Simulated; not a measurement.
# How long does HSE06 take for Ga63AlO96?

The system is a supercell of composition Ga63AlO96. A run at the HSE06 level (160 atoms, 1×1×1 shifted k mesh) finished in 2.8 min, on one NVIDIA GB300 GPU and 8 threads of an Arm Neoverse V2. Every run below took under five minutes.

Cell: 160 atoms, edges of 12.277, 12.189 and 11.621 Å, angles of 90°, 103.7° and 90°, 10.56 Å³ per atom. Single point with forces, populations and analysis of states, computed with an electronic-structure code. Settings: plane waves to 420 eV with PAW; a 1×1×1 shifted k mesh; no spin polarisation; symmetry off. HSE06 took 2.8 min on one NVIDIA GB300 GPU and 8 threads of an Arm Neoverse V2. Result: gap 4.95 eV, largest force 0.182 eV/Å.

Starting cell: 160 atoms, edges of 12.277, 12.189 and 11.621 Å, angles of 90°, 103.7° and 90°, 10.56 Å³ per atom. Its atoms' positions may differ from those above. Relaxation of the atoms, run with an electronic-structure code. Further output: populations. Settings: plane waves to 420 eV with PAW; a 1×1×1 shifted k mesh; no spin polarisation; symmetry off. PBEsol took 14 s on one NVIDIA GB300 GPU and 8 threads of an Arm Neoverse V2. Result: gap 3.08 eV.

The HSE06 run was launched with `dft run in.yaml --threads 8 --pin off --max-ram 118750MiB --runs-dir r --events-out ev --progress --plain --backend cuda --devices 0,`.

Times are wall-clock times, each measured once on a host shared with other jobs, which makes it rough. Other jobs may have used the GPU too. The program was a development build of December 2026, and later builds may differ in speed. Gaps lie between the cell's highest filled and lowest empty level on the k mesh. Results belong to these settings; their convergence is not shown here.
